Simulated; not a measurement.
# How long does HSE06 take for Ge64H?

The system is a supercell of composition Ge64H with a charge of −1 per cell. A run at the HSE06 level (65 atoms, 1×1×1 shifted k mesh) finished in 74 s, on one NVIDIA H100 GPU and 4 threads of an AMD EPYC 7R13 (Zen 3). Every run below took under five minutes.

Cell: 65 atoms, edges of 11.351 Å, angles of 90°, 22.50 Å³ per atom. Single points with forces, populations and analysis of states, run with an electronic-structure code. Settings: a 1×1×1 shifted k mesh; no spin polarisation; symmetry off. Each one ran with one NVIDIA H100 GPU and 4 threads of an AMD EPYC 7R13 (Zen 3).

| Method | Basis | Gap (eV) | Largest force (eV/Å) | Wall time | Notes |
| --- | --- | --- | --- | --- | --- |
| r²SCAN | PAW, 500 eV | 0.75 | 0.286 | 7.9 s |  |
| HSE06 | PAW, 420 eV | – | 0.186 | 74 s | also fields on a grid |

No ratio is drawn from the two times, since the runs differ in settings. At one k point in this cell, the results of HSE06 may be off.

The HSE06 run was launched with `dft run in.yaml --threads 4 --pin off --max-ram 42750MiB --runs-dir r --events-out ev --progress --plain --backend cuda --devices 0, --max-vram 37GiB`.

Each time is the wall time of a single run on a shared host, where other jobs can slow it. Other jobs may have used the GPU too. The times of the program are those of a development build of December 2026. Gaps lie between the cell's highest filled and lowest empty level on the k mesh. Results belong to these settings; their convergence is not shown here.
